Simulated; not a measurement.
# What LDA and CCSD(T) cost for B2SiH5SCl

B2SiH5SCl has 10 atoms, and is taken here as neutral and with spin multiplicity 1. A run at the CCSD(T)/def2-TZVPP level (258 basis functions) needed 48 s, on 4 threads of an Intel Xeon Platinum 8581C (Emerald Rapids).

Neighbour distances include: Si–Cl 2.05 Å, Si–S 2.23 Å, B–S 2.07 Å, B–Si 1.95 Å. Single points, run with an electronic-structure code. Hardware for each run: 4 threads of an Intel Xeon Platinum 8581C (Emerald Rapids).

| Method | Basis | Energy (hartree) | Correlation energy (hartree) | HOMO–LUMO gap (eV) | Dipole (D) | Wall time | Notes |
| --- | --- | --- | --- | --- | --- | --- | --- |
| LDA | def2-TZVPP (258 functions) | −1196.04998 | – | 3.69 | – | 0.85 s |  |
| BLYP-D4 | def2-TZVPP (258 functions) | −1200.63994 | – | 3.84 | – | 1.3 s |  |
| B97M-V | def2-TZVPP (258 functions) | −1200.39983 | – | 4.31 | – | 4.4 s |  |
| r²SCAN-D4 | def2-TZVPP (258 functions) | −1200.55046 | – | 4.32 | 1.77 | 2.5 s | also forces |
| BHLYP-D4 | def2-TZVPP (258 functions) | −1200.64597 | – | 7.72 | – | 2.1 s |  |
| HSE06-D4 | def2-TZVPP (258 functions) | −1200.16305 | – | 5.01 | – | 2.2 s |  |
| PBE0-D4 | def2-TZVPP (258 functions) | −1200.18936 | – | 5.78 | – | 2.0 s |  |
| PBE-QIDH | def2-TZVPP (258 functions) | −1199.91509 | – | – | – | 3.4 s | 17 frozen orbitals |
| MP2 | def2-QZVPP (474 functions) | −1199.10247 | −0.76322 | – | – | 13 s | 17 frozen orbitals |
| RPA@PBE | def2-TZVPP (258 functions) | −1199.48477 | −1.24263 | – | – | 3.0 s | 17 frozen orbitals |
| CCSD(T) | def2-TZVPP (258 functions) | −1199.11072 | −0.80630 | – | – | 48 s | 17 frozen orbitals |

On like hardware and at like settings, PBE-QIDH/def2-TZVPP took about 2.6 times as long as BLYP-D4/def2-TZVPP, RPA@PBE/def2-TZVPP about 2.3 times and CCSD(T)/def2-TZVPP about 37 times. No ratio to BLYP-D4/def2-TZVPP is drawn for r²SCAN-D4/def2-TZVPP or MP2/def2-QZVPP, since the runs differ in settings.

The CCSD(T)/def2-TZVPP run was launched with `dft run in.yaml --threads 4 --pin off --events-out ev --progress --plain --max-ram 10444MiB`.

Times are wall-clock times, each measured once on a host shared with other jobs, which makes it rough. The times of the program are those of a development build of December 2026. Unless noted, its times include a search for a lower state from other starts. Results belong to these settings; their convergence is not shown here.
